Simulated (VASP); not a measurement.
# What PBE and r²SCAN cost for Pd

The system is a periodic cell of composition Pd. A run at the r²SCAN level (27 atoms, 5×5×5 k mesh) needed 3.1 min in VASP, on one NVIDIA H100 GPU and 4 MPI ranks on an AMD EPYC 7R13 (Zen 3).

Cell: 27 atoms, space group Fm-3m, edges of 8.258 Å, angles of 60°, 14.75 Å³ per atom. Single points, computed with VASP 6.6.1. Settings: no spin polarisation.

| Method | Basis | k mesh | Gap (eV) | Pressure (GPa) | Wall time | Hardware | Notes |
| --- | --- | --- | --- | --- | --- | --- | --- |
| PBE | PAW (Pd), 500 eV | 4×4×4 | none | 6.6 | 9.6 min | 1 MPI rank, Intel Xeon |  |
| PBEsol | PAW (Pd), 520 eV | 5×5×5 | none | −3.1 | 20 min | 1 MPI rank, AMD EPYC (Zen 5) | also field gradients |
| r²SCAN | PAW (Pd), 440 eV | 5×5×5 | none | 2.8 | 3.1 min | 1 × NVIDIA H100 + 4 MPI ranks, AMD EPYC 7R13 (Zen 3) | also field gradients |

No ratio to PBE is drawn for r²SCAN, since the runs differ in hardware and settings. The time of r²SCAN includes a first step with PBE, which took 86 s.

Each step of the r²SCAN run was launched with `mpirun -np 4 vasp_std > vasp.out`.

Times are wall-clock times, each measured once on a host shared with other jobs, which makes it rough. Other jobs may have used the GPU too. The results hold for the settings shown, and need not be converged.
